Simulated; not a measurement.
# B2H3Br at 6 levels of theory: results, times and hardware

B2H3Br has 6 atoms, and is taken here as neutral and with spin multiplicity 1. A run at the CCSD(T)/def2-TZVPP level (152 basis functions) needed 35 s, on 2 threads of an Intel Xeon Platinum 8259CL (Cascade Lake).

Neighbour distances: B–Br 1.83 Å, B–B 1.56 Å, Br–H 1.60 Å, B–H 1.20 Å. Single points, computed with an electronic-structure code. Settings: def2-TZVPP (152 functions). Each run used 2 threads of an Intel Xeon Platinum 8259CL (Cascade Lake).

| Method | Energy (hartree) | Correlation energy (hartree) | HOMO–LUMO gap (eV) | Wall time | Notes |
| --- | --- | --- | --- | --- | --- |
| PBE-D4 | −2625.04548 | – | – | 2.0 s |  |
| r²SCAN-D4 | −2625.46114 | – | – | 3.8 s |  |
| B3LYP-D4 | −2625.55829 | – | – | 3.2 s |  |
| PBE0-D4 | −2625.13738 | – | 3.39 | 3.1 s |  |
| ωB97M-V | −2625.32001 | – | – | 9.5 s |  |
| CCSD(T) | −2623.91076 | −0.55630 | – | 35 s | 11 frozen orbitals |

On like hardware and at like settings, r²SCAN-D4 took about 1.9 times as long as PBE-D4, ωB97M-V about 4.7 times and CCSD(T) about 17 times.

The CCSD(T) run was launched with `dft run in.yaml --threads 2 --pin off --events-out ev --progress --plain --max-ram 4352MiB`.

Times are wall-clock times, each measured once on a shared host, where other jobs can slow it. The program was a development build of December 2026, and later builds may differ in speed. Unless noted, its times include a search for a lower state from other starts. The results hold for the settings shown, and need not be converged.
